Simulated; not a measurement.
# Li3Si3: results and run times by method

Li3Si3 has 6 atoms, and is taken here as neutral and with spin multiplicity 2. A run at the PBE0-D4/def2-TZVP level (153 basis functions) took 7.0 s, on 4 threads of an Arm Neoverse V2, building on an earlier run. Every run below took under a minute.

Neighbour distances: Si–Si 2.31 Å, Li–Si 2.60 Å. Single points, computed with an electronic-structure code. Settings: def2-TZVP (153 functions); unrestricted; no search from other starts; started from an earlier run. Hardware for each run: 4 threads of an Arm Neoverse V2.

| Method | Energy (hartree) | Wall time |
| --- | --- | --- |
| PBE-D4 | −890.55763 | 7.0 s |
| r²SCAN-D4 | −890.96207 | 13 s |
| PBE0-D4 | −890.63732 | 7.0 s |

No ratio to PBE-D4 is drawn for r²SCAN-D4 or PBE0-D4, because of a start from an earlier run.

The PBE0-D4 run was launched with `dft run in.yaml --threads 4 --pin off --events-out ev --progress --plain --max-ram 3916MiB`.

Each time is the wall time of a single run on a host shared with other jobs, which makes it rough. The program was a development build of December 2026, and later builds may differ in speed. Results belong to these settings; their convergence is not shown here.
